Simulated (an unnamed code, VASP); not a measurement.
# What PBE and HSE06 cost for As4

The system is a slab of composition As4. A run at the HSE06 level (4 atoms, 4×6×1 k mesh) took 55 s in the unnamed code, on one NVIDIA H100 GPU and 2 threads of an AMD EPYC 7R13 (Zen 3).

Cell: 4 atoms, edges of 4.807, 3.634 and 28.270 Å, angles of 90°. Single points with forces and stress, run with the unnamed code. Settings: no spin polarisation.

| Method | Basis | k mesh | Gap (eV) | Largest force (eV/Å) | Wall time | Hardware | Notes |
| --- | --- | --- | --- | --- | --- | --- | --- |
| PBE | PAW, 420 eV | 4×6×1 | 0.92 | 0.342 | 8.3 s | 4 threads, Arm Neoverse N1 |  |
| r²SCAN | PAW, 500 eV | 6×8×1 | 1.14 | 0.001 | 23 s | 2 threads, AMD EPYC 7R13 (Zen 3) | also bands on a path |
| HSE06 | PAW, 420 eV | 4×6×1 | 1.52 | 0.083 | 55 s | 1 × NVIDIA H100 + 2 threads, AMD EPYC 7R13 (Zen 3) | also bands on a path |
| PBE0 | PAW, 420 eV | 4×6×1 | 2.19 | 0.090 | 38 s | 1 × NVIDIA H100 + 2 threads, AMD EPYC 7R13 (Zen 3) | also bands on a path |

No ratio to PBE is drawn for r²SCAN, HSE06 or PBE0, since the runs differ in hardware and settings. The gap is 0.60 eV wider with HSE06 than with PBE.

The cell is the same as above. Single points with forces and stress, computed with VASP 6.6.1. Settings: plane waves to 520 eV with PAW (As); no spin polarisation. Hardware for each run: 1 MPI rank on an Intel Xeon Platinum 8259CL (Cascade Lake).

| Method | k mesh | Gap (eV) | Largest force (eV/Å) |
| --- | --- | --- | --- |
| LDA | 6×8×1 | 0.84 | 0.125 |
| r²SCAN | 6×8×1 | 1.13 | 0.036 |
| HSE06 | 4×4×1 | 1.51 | 0.102 |

The gap is 0.29 eV wider with r²SCAN than with LDA.

The starting cell is the same as above. Relaxation of the atoms and part of the cell, computed with the unnamed code. Settings: plane waves to 420 eV with PAW; a 4×4×1 k mesh; no spin polarisation. HSE06 took 2.1 min on one NVIDIA H100 GPU and 2 threads of an AMD EPYC 7R13 (Zen 3). Result: gap 1.39 eV.

Another structure of this composition, at the start: 4 atoms, edges of 4.731, 3.692 and 28.270 Å, angles of 90°. Relaxations of the atoms and part of the cell, computed with the unnamed code. Settings: a 6×6×1 k mesh; no spin polarisation. Each one ran with one NVIDIA H100 GPU and 2 threads of an AMD EPYC 7R13 (Zen 3).

| Method | Basis | Gap (eV) | Wall time | Notes |
| --- | --- | --- | --- | --- |
| LDA | PAW, 420 eV | 0.25 | 23 s |  |
| r²SCAN | PAW, 500 eV | 1.14 | 27 s | also fields on a grid |

No cost ratio is given, since the runs differ in settings.

Each step of the HSE06 (VASP) run was launched with `mpirun -np 1 vasp_std > vasp.out`.

Each time is the wall time of a single run on a shared host, where other jobs can slow it. Other jobs may have used the GPU too. The unnamed code was a development build of December 2026, and later builds may differ in speed. Gaps lie between the cell's highest filled and lowest empty level on the k mesh. The results hold for the settings shown, and need not be converged.
